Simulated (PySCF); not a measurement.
# C5H9AlN2 at 2 levels of theory: results, times and hardware

C5H9AlN2 (SMILES C[CH2][AlH2-][N+]#CCC#N) has 17 atoms, and is taken here as neutral and with spin multiplicity 1. A TDDFT calculation at the PBE0/def2-SVPD level (236 basis functions) finished in 40 s in PySCF, on 1 thread of an Arm Neoverse V2.

Neighbour distances include: Al–N 1.99 Å, Al–C 2.02 Å, C–N 1.14 to 1.15 Å, C–C 1.43 to 1.54 Å. TDDFT calculations with polarisability, run with PySCF 2.14.0 (with in-house routines). Settings: density fitting. Hardware for each run: 1 thread of an Arm Neoverse V2.
- PW91 (pcseg-1, 161 functions; 6 singlets and 2 triplets): 27 s; lowest singlet excitation 3.02 eV, HOMO–LUMO gap 2.88 eV
- PBE0 (def2-SVPD, 236 functions; 6 singlets and 2 triplets): 40 s; lowest singlet excitation 3.98 eV, HOMO–LUMO gap 4.95 eV

No ratio is drawn from the two times, since the runs differ in settings.

Each time is the wall time of a single run on a host shared with other jobs, which makes it rough. Results belong to these settings; their convergence is not shown here.
